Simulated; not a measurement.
# The cost of calculations on OsAu4

OsAu4 has 5 atoms, and is taken here with a charge of +1 and with spin multiplicity 2. A run at the RPA@PBE/def2-TZVP level (200 basis functions) finished in 22 s, on 4 threads of an Arm Neoverse V2, building on an earlier run. Every run below took under five minutes.

Neighbour distances: Au–Au 2.68 to 3.02 Å, Os–Au 2.44 to 2.52 Å. Single points, run with an electronic-structure code. Settings: def2-TZVP (200 functions); unrestricted; no search from other starts; core potential; started from an earlier run. Each run used 4 threads of an Arm Neoverse V2.

| Method | Energy (hartree) | Correlation energy (hartree) | Wall time | Notes |
| --- | --- | --- | --- | --- |
| PBE-D4 | −633.63484 | – | 11 s | also forces |
| B97M-V | −633.32365 | – | 52 s |  |
| r²SCAN-D4 | −633.68371 | – | 62 s |  |
| HF | −628.78222 | – | 28 s |  |
| B3LYP-D4 | −633.62708 | – | 26 s |  |
| PBE0-D4 | −633.35888 | – | 26 s |  |
| MP2 | −630.88393 | −2.10171 | 33 s | no frozen orbitals |
| RPA@PBE | −631.36025 | −2.76502 | 22 s | no frozen orbitals |

No ratio to PBE-D4 is drawn for the higher levels, since the runs differ in settings. ⟨S²⟩ of the unrestricted determinant reaches 2.47, against 0.75 for a pure spin state.

The RPA@PBE run was launched with `dft run in.yaml --threads 4 --pin off --events-out ev --progress --plain --max-ram 4787MiB`.

Times are wall-clock times, each measured once on a host shared with other jobs, which makes it rough. The program was a development build of December 2026, and later builds may differ in speed. Results belong to these settings; their convergence is not shown here.
